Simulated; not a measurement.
# The cost of calculations on NaBF4

The system is a crystal of composition NaBF4. A run at the HSE06 level (12 atoms, 4×4×2 k mesh) finished in 12 s, on 8 threads of an Arm Neoverse V2. Every run below took under a minute.

Cell: 12 atoms, space group Cmcm, edges of 4.622, 4.622 and 6.866 Å, angles of 90°, 90° and 84.1°, 12.16 Å³ per atom. Single points with forces and stress, computed with an electronic-structure code. Settings: no spin polarisation.
- PBEsol (plane waves to 420 eV with PAW (an earlier set); 8×8×6 mesh): 3.7 s on 8 threads of an Intel Xeon Platinum 8488C (Sapphire Rapids); gap 7.94 eV, pressure 0.0 GPa, largest force 0.001 eV/Å
- r²SCAN (plane waves to 500 eV with PAW (an earlier set); 6×6×4 mesh): 3.4 s on 8 threads of an Intel Xeon Platinum 8488C (Sapphire Rapids); gap 8.91 eV, pressure −1.6 GPa, largest force 0.142 eV/Å
- HSE06 (plane waves to 420 eV with PAW (an earlier set); 4×4×2 mesh): 12 s on 8 threads of an Arm Neoverse V2; gap 10.32 eV, pressure −1.1 GPa, largest force 0.370 eV/Å

No ratio to PBEsol is drawn for r²SCAN or HSE06, since the runs differ in hardware or settings.

Starting cell: 12 atoms, space group Cmcm, edges of 4.525, 4.525 and 6.721 Å, angles of 90°, 90° and 84°, 11.40 Å³ per atom. Relaxations of cell and atoms, run with an electronic-structure code. Settings: a 6×6×4 k mesh; no spin polarisation. Hardware for each run: 8 threads of an Intel Xeon 6975P-C (Granite Rapids).
- PBE (plane waves to 420 eV with PAW (an earlier set)): 17 s; relaxed volume 12.81 Å³/atom, gap 7.78 eV
- r²SCAN (plane waves to 500 eV with PAW (an earlier set); also fields on a grid): 21 s; relaxed volume 11.61 Å³/atom, gap 9.11 eV

No cost ratio is given, since the runs differ in settings.

The HSE06 run was launched with `dft run input.yaml --threads 8 --pin off --max-ram 22528MiB --backend cpu --events-out ev --progress --plain --runs-dir out`.

Each time is the wall time of a single run on a host shared with other jobs, which makes it rough. The program was a development build of December 2026, and later builds may differ in speed. Gaps are read on the k mesh, which can miss the band edges. Results belong to these settings; their convergence is not shown here.
